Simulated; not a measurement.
Ga31BAs31 at 2 levels of theory: results, times and hardware

The system is a supercell of composition Ga31BAs31 with a charge of +1 per cell. A run at the HSE06 level (63 atoms, 1×1×1 shifted k mesh) finished in 40 s, on one NVIDIA GB200 GPU and 8 threads of an Arm Neoverse V2.

Cell: 63 atoms, edges of 11.320 Å, angles of 90°, 23.02 Å³ per atom. Single point with forces, populations and analysis of states, run with an electronic-structure code. Settings: plane waves to 420 eV with PAW; a 1×1×1 shifted k mesh; no spin polarisation; symmetry off. HSE06 took 40 s on one NVIDIA GB200 GPU and 8 threads of an Arm Neoverse V2. Result: largest force 0.038 eV/Å.

At one k point in this cell, the results of HSE06 may be off.

Starting cell: 63 atoms, edges of 11.320 Å, angles of 90°, 23.02 Å³ per atom. Its atoms' positions may differ from those above. Relaxation of the atoms, run with an electronic-structure code. Further output: populations. Settings: plane waves to 420 eV with PAW; a 1×1×1 shifted k mesh; no spin polarisation; symmetry off. PBEsol took 9.6 s on one NVIDIA GB200 GPU and 8 threads of an Arm Neoverse V2. Result: gap 1.16 eV.

The HSE06 run was launched with:
    dft run in.yaml --threads 8 --pin off --max-ram 118750MiB --runs-dir r --events-out ev --progress --plain --backend cuda --devices 0, --max-vram 170GiB

Times are wall-clock times, each measured once on a shared host, where other jobs can slow it. Other jobs may have used the GPU too. The times of the program are those of a development build of December 2026. Gaps lie between the cell's highest filled and lowest empty level on the k mesh. Results belong to these settings; their convergence is not shown here.
